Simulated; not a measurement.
# The cost of calculations on Ba7Zr8FeO24

The system is a supercell of composition Ba7Zr8FeO24. A run at the HSE06 level (40 atoms, 1×1×1 shifted k mesh) took 2.5 min, on 7 threads of an Arm Neoverse V2. Every run below took under five minutes.

Cell: 40 atoms, edges of 8.362 Å, angles of 90°, 14.62 Å³ per atom. Single points with forces, populations and analysis of states, computed with an electronic-structure code. Settings: a 1×1×1 shifted k mesh; no spin polarisation; symmetry off. Each one ran with 7 threads of an Arm Neoverse V2.

| Method | Basis | Gap (eV) | Largest force (eV/Å) | Wall time |
| --- | --- | --- | --- | --- |
| r²SCAN | PAW, 500 eV | 1.76 | 0.845 | 18 s |
| HSE06 | PAW, 420 eV | 4.09 | 1.202 | 2.5 min |

No ratio is drawn from the two times, since the runs differ in settings. The forces show that the atoms are well away from equilibrium.

The HSE06 run was launched with `dft run in.yaml --threads 7 --pin off --max-ram 13300MiB --runs-dir r --events-out ev --progress --plain`.

Each time is the wall time of a single run on a shared host, where other jobs can slow it. The program was a development build of December 2026, and later builds may differ in speed. Gaps lie between the cell's highest filled and lowest empty level on the k mesh. The 1×1×1 mesh is coarse, and a denser one would cost more. The results hold for the settings shown, and need not be converged.
